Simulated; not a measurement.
# Si2PH5 at 2 levels of theory: results, times and hardware

Si2PH5 (SMILES [SiH3][Si]=[PH2+]) has 8 atoms, and is taken here with a charge of +1 and with spin multiplicity 2. A run at the r²SCAN-D4/def2-SVP level (79 basis functions) took 6.0 s, on 1 thread of an Arm Neoverse V2. Every run below took under ten seconds.

Neighbour distances: Si–P 2.24 Å, Si–Si 2.40 Å, P–H 1.40 to 1.41 Å, Si–H 1.46 to 1.47 Å. Single points, run with an electronic-structure code. Settings: unrestricted. Each run used 1 thread of an Arm Neoverse V2.

| Method | Basis | Energy (hartree) | Wall time | Notes |
| --- | --- | --- | --- | --- |
| r²SCAN-D4 | def2-SVP (79 functions) | −922.61746 | 6.0 s | no search from other starts |
| HF | STO-3G (32 functions) | −910.81790 | 0.51 s |  |

No ratio is drawn from the two times, since the runs differ in settings.

The r²SCAN-D4/def2-SVP run was launched with `dft run input.yaml --threads 1 --pin off --max-ram 2610MiB --events-out events.jsonl --progress --plain --runs-dir runs`.

Times are wall-clock times, each measured once on a shared host, where other jobs can slow it. The program was a development build of December 2026, and later builds may differ in speed. Unless noted, its times include a search for a lower state from other starts. The results hold for the settings shown, and need not be converged.
